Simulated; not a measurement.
# What PBE and HSE06 cost for LaScO3

The system is a crystal of composition LaScO3. A run at the HSE06 level (20 atoms, 4×2×4 k mesh) finished in 2.8 min, on one NVIDIA H100 GPU and 4 threads of an AMD EPYC 7R13 (Zen 3).

Cell: 20 atoms, space group Pnma, edges of 5.796, 8.096 and 5.678 Å, angles of 90°, 13.32 Å³ per atom. Single points with forces, stress and bands on a path, run with an electronic-structure code. Settings: no spin polarisation. Each run used one NVIDIA H100 GPU and 4 threads of an AMD EPYC 7R13 (Zen 3).

| Method | Basis | k mesh | Gap (eV) | Pressure (GPa) | Largest force (eV/Å) | Wall time | Notes |
| --- | --- | --- | --- | --- | --- | --- | --- |
| PBE | PAW, 420 eV | 4×4×4 | 3.93 | 2.4 | 0.085 | 28 s |  |
| r²SCAN | PAW, 500 eV | 4×4×4 | 4.50 | 0.0 | 0.001 | 22 s |  |
| HSE06 | PAW, 420 eV | 4×2×4 | 5.85 | −1.1 | 0.083 | 2.8 min | also fields on a grid |
| PBE0 | PAW, 420 eV | 4×2×4 | 6.61 | −1.1 | 0.072 | 2.3 min | also fields on a grid |

No ratio to PBE is drawn for r²SCAN, HSE06 or PBE0, since the runs differ in settings. A busy host probably lengthened the runs of PBE and r²SCAN.

Starting cell: 20 atoms, space group Pnma, edges of 5.835, 8.144 and 5.698 Å, angles of 90°, 13.54 Å³ per atom. Relaxations of cell and atoms, computed with an electronic-structure code. Settings: a 4×4×4 k mesh; no spin polarisation. Each one ran with 8 threads of an Intel Xeon Platinum 8488C (Sapphire Rapids).

| Method | Basis | Relaxed volume (Å³/atom) | Gap (eV) | Wall time |
| --- | --- | --- | --- | --- |
| PBE-D3(BJ) | PAW, 420 eV | 13.26 | 3.95 | 76 s |
| r²SCAN | PAW, 500 eV | 13.32 | 4.50 | 96 s |

No ratio is drawn from the two times, since the runs differ in settings.

The r²SCAN (relaxation) run was launched with `dft run input.yaml --threads 8 --pin off --max-ram 22528MiB --backend cpu --events-out ev --progress --plain --runs-dir out`.

Each time is the wall time of a single run on a shared host, where other jobs can slow it. Other jobs may have used the GPU too. The program was a development build of December 2026, and later builds may differ in speed. Gaps are read on the k mesh, which can miss the band edges. The results hold for the settings shown, and need not be converged.
